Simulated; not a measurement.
# The cost of calculations on AlSiNH3F

AlSiNH3F (SMILES F[SiH]=[N][AlH2]) has 7 atoms, and is taken here as neutral and with spin multiplicity 1. A run at the r²SCAN-D4/def2-SVP level (79 basis functions) needed 3.6 s, on 1 thread of an AMD EPYC (Zen 3).

Neighbour distances include: Si–F 1.61 Å, Si–N 1.61 Å, Al–N 1.79 Å, Si–H 1.44 Å. Single points, computed with an electronic-structure code. Each one ran with 1 thread of an AMD EPYC (Zen 3).

| Method | Basis | Energy (hartree) | HOMO–LUMO gap (eV) | Wall time | Notes |
| --- | --- | --- | --- | --- | --- |
| r²SCAN-D4 | def2-SVP (79 functions) | −687.94648 | 3.72 | 3.6 s | no search from other starts |
| HF | STO-3G (31 functions) | −678.07885 | – | 0.39 s |  |

No ratio is drawn from the two times, since the runs differ in settings.

The r²SCAN-D4/def2-SVP run was launched with `dft run input.yaml --threads 1 --pin off --max-ram 2610MiB --events-out events.jsonl --progress --plain --runs-dir runs`.

Times are wall-clock times, each measured once on a shared host, where other jobs can slow it. The times of the program are those of a development build of December 2026. Unless noted, its times include a search for a lower state from other starts. The results hold for the settings shown, and need not be converged.
